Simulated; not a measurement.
# CH7N4: results and run times by method

CH7N4 (SMILES N[N]C(N)N) has 12 atoms, and is taken here as neutral and with spin multiplicity 2. A run at the CCSD(T)/def2-SVP level (105 basis functions) took 27 s, on 2 threads of an Intel Xeon Platinum 8488C (Sapphire Rapids). Every run below took under a minute.

Neighbour distances: N–N 1.33 Å, C–N 1.44 to 1.45 Å, N–H 1.01 to 1.03 Å, C–H 1.11 Å. Single points, run with an electronic-structure code. Settings: unrestricted. Hardware for each run: 2 threads of an Intel Xeon Platinum 8488C (Sapphire Rapids).

| Method | Basis | Energy (hartree) | Correlation energy (hartree) | Dipole (D) | Wall time | Notes |
| --- | --- | --- | --- | --- | --- | --- |
| PBE0 | def2-TZVPD (248 functions) | −261.06951 | – | 1.26 | 8.4 s | also forces |
| MP2 | def2-TZVPP (253 functions) | −260.77697 | −0.99245 | – | 6.9 s | 5 frozen orbitals |
| CCSD(T) | def2-SVP (105 functions) | −260.34940 | −0.87003 | – | 27 s | 5 frozen orbitals |

No ratio to PBE0/def2-TZVPD is drawn for MP2/def2-TZVPP or CCSD(T)/def2-SVP, since the runs differ in settings.

Another geometry was used too. Neighbour distances: N–N 1.34 Å, C–N 1.43 to 1.45 Å, N–H 1.01 to 1.02 Å, C–H 1.11 Å. Single point, computed with an electronic-structure code. Settings: def2-SVP (105 functions); unrestricted; no search from other starts. r²SCAN-D4 took 2.1 s on 2 threads of an Intel Xeon Platinum 8488C (Sapphire Rapids). Result: energy −260.90584 hartree.

The CCSD(T)/def2-SVP run was launched with `dft run input.yaml --threads 2 --pin off --max-ram 4350MiB --events-out events.jsonl --progress --plain --runs-dir runs`.

Times are wall-clock times, each measured once on a host shared with other jobs, which makes it rough. The program was a development build of December 2026, and later builds may differ in speed. Unless noted, its times include a search for a lower state from other starts. Results belong to these settings; their convergence is not shown here.
